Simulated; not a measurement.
# The cost of calculations on InSiSbH3

InSiSbH3 has 6 atoms, and is taken here with a charge of −1 and with spin multiplicity 1. A run at the r²SCAN-D4/def2-SVPD level (112 basis functions) finished in 2.1 s, on 2 threads of an Intel Xeon Platinum 8259CL (Cascade Lake).

Neighbour distances: Si–Sb 2.46 Å. No bond of normal length joins its 5 pieces, which come within 2.25 Å. Single points, computed with an electronic-structure code. Hardware for each run: 2 threads of an Intel Xeon Platinum 8259CL (Cascade Lake).

| Method | Basis | Energy (hartree) | HOMO–LUMO gap (eV) | Wall time | Notes |
| --- | --- | --- | --- | --- | --- |
| r²SCAN-D4 | def2-SVPD (112 functions) | −721.65607 | 0.84 | 2.1 s | no search from other starts; core potential |
| HF | STO-3G (66 functions) | −12221.12372 | – | 1.9 s |  |

No ratio is drawn from the two times, since the runs differ in settings.

The r²SCAN-D4/def2-SVPD run was launched with `dft run input.yaml --threads 2 --pin off --max-ram 4350MiB --events-out events.jsonl --progress --plain --runs-dir runs`.

Each time is the wall time of a single run on a host shared with other jobs, which makes it rough. The program was a development build of December 2026, and later builds may differ in speed. Unless noted, its times include a search for a lower state from other starts. Results belong to these settings; their convergence is not shown here.
